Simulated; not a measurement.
# What r²SCAN and CCSD(T) cost for BSi2H5Cl

BSi2H5Cl (SMILES B[Si]([SiH3])Cl) has 9 atoms, and is taken here as neutral and with spin multiplicity 2. A run at the CCSD(T)/def2-SVP level (93 basis functions) needed 11 s, on 2 threads of an Intel Xeon Platinum 8259CL (Cascade Lake). Every run below took under a minute.

Neighbour distances include: Si–Cl 2.07 Å, Si–Si 2.33 Å, B–Si 1.92 Å, Si–H 1.49 Å. Single points, run with an electronic-structure code. Settings: unrestricted. Each run used 2 threads of an Intel Xeon Platinum 8259CL (Cascade Lake).

| Method | Basis | Energy (hartree) | Correlation energy (hartree) | Dipole (D) | Wall time | Notes |
| --- | --- | --- | --- | --- | --- | --- |
| PBE0 | def2-TZVPD (214 functions) | −1066.62911 | – | 1.48 | 12 s | also forces |
| MP2 | def2-TZVPP (227 functions) | −1065.51037 | −0.51729 | – | 7.8 s | 16 frozen orbitals |
| CCSD(T) | def2-SVP (93 functions) | −1065.07288 | −0.47309 | – | 11 s | 16 frozen orbitals |

No ratio to PBE0/def2-TZVPD is drawn for MP2/def2-TZVPP or CCSD(T)/def2-SVP, since the runs differ in settings.

Another geometry was used too. Neighbour distances include: Si–Cl 2.08 Å, Si–Si 2.32 Å, B–Si 1.89 Å, Si–H 1.47 Å. Single point, computed with an electronic-structure code. Settings: def2-SVP (93 functions); unrestricted; no search from other starts. r²SCAN-D4 took 2.8 s on 2 threads of an Intel Xeon Platinum 8259CL (Cascade Lake). Result: energy −1066.57024 hartree.

The CCSD(T)/def2-SVP run was launched with `dft run input.yaml --threads 2 --pin off --max-ram 4350MiB --events-out events.jsonl --progress --plain --runs-dir runs`.

Each time is the wall time of a single run on a host shared with other jobs, which makes it rough. The program was a development build of December 2026, and later builds may differ in speed. Unless noted, its times include a search for a lower state from other starts. Results belong to these settings; their convergence is not shown here.
